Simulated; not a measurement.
# Timings for TaH2OClF4: PBE and BHLYP

TaH2OClF4 has 9 atoms, and is taken here as neutral and with spin multiplicity 1. A geometry optimisation at the BHLYP/def2-SVP level (130 basis functions) took 42 s, on 4 threads of an Arm Neoverse V1. Every run below took under a minute.

Neighbour distances at the start include: Ta–Cl 2.32 Å, Ta–F 1.85 to 1.88 Å, Ta–O 1.97 Å, F–H 0.92 Å. No bond of normal length joins TaHOClF3 and HF, which come within 2.21 Å. Geometry optimisation, run with an electronic-structure code. Settings: def2-SVP (130 functions); core potential. BHLYP took 42 s on 4 threads of an Arm Neoverse V1. Result: energy −992.51430 hartree, dipole 4.05 D.

Neighbour distances at the start include: Ta–Cl 2.45 Å, Ta–F 1.87 to 1.89 Å, Ta–O 1.87 Å, F–H 0.94 Å. No bond of normal length joins TaHOClF3 and HF, which come within 1.98 Å. Geometry optimisation, computed with an electronic-structure code. Settings: def2-SVP (130 functions); core potential. PBE-D4 took 27 s on 4 threads of an Intel Xeon Platinum 8488C (Sapphire Rapids). Result: energy −992.24684 hartree, dipole 0.88 D.

The BHLYP run was launched with `dft run input.yaml --threads 4 --pin off --max-ram 5120MiB --backend cpu --events-out ev --progress --plain --runs-dir out`.

Each time is the wall time of a single run on a shared host, where other jobs can slow it. The times of the program are those of a development build of December 2026. Unless noted, its times include a search for a lower state from other starts. Results belong to these settings; their convergence is not shown here.
